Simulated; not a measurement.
# The cost of calculations on C7H4O5W

C7H4O5W has 17 atoms, and is taken here as neutral and with spin multiplicity 3, which need not be its ground state. A run at the CCSD(T)/def2-SVP level (220 basis functions) took 72 s, on one NVIDIA H100 GPU and 2 threads of an AMD EPYC 7R13 (Zen 3), building on an earlier run. Every run below took under five minutes.

Neighbour distances: W–C 2.04 to 2.46 Å, C–O 1.15 to 1.16 Å, C–C 1.39 Å, C–H 1.09 Å. Single points, computed with an electronic-structure code. Settings: unrestricted; no search from other starts; core potential; started from an earlier run. Hardware for each run: one NVIDIA H100 GPU and 2 threads of an AMD EPYC 7R13 (Zen 3).

| Method | Basis | Energy (hartree) | Correlation energy (hartree) | Wall time | Notes |
| --- | --- | --- | --- | --- | --- |
| PBE-D4 | def2-TZVP (436 functions) | −712.03343 | – | 10 s | density fitting |
| r²SCAN-D4 | def2-TZVP (436 functions) | −712.38885 | – | 45 s | density fitting |
| HF | def2-TZVP (436 functions) | −708.36201 | – | 9.0 s | density fitting |
| CAM-B3LYP-D4 | def2-TZVP (436 functions) | −712.33803 | – | 14 s | density fitting |
| PBE0-D4 | def2-TZVP (436 functions) | −711.94163 | – | 9.0 s | density fitting |
| r²SCANh-D4 | def2-TZVP (436 functions) | −712.31137 | – | 13 s | density fitting |
| MP2 | def2-TZVP (436 functions) | −711.02463 | −2.66220 | 9.5 s | 12 frozen orbitals |
| RPA@PBE | def2-TZVP (436 functions) | −712.12661 | −3.94071 | 15 s | 12 frozen orbitals |
| CCSD(T) | def2-SVP (220 functions) | −709.82760 | −2.26559 | 72 s | 12 frozen orbitals |

No ratio to PBE-D4/def2-TZVP is drawn for the higher levels, because of different settings or a start from an earlier run.

The CCSD(T)/def2-SVP run was launched with `dft run in.yaml --threads 2 --pin off --events-out ev --progress --plain --max-ram 32768MiB --backend cuda --devices 0, --max-vram 18GiB`.

Each time is the wall time of a single run on a shared host, where other jobs can slow it. Other jobs may have used the GPU too. The program was a development build of December 2026, and later builds may differ in speed. The results hold for the settings shown, and need not be converged.
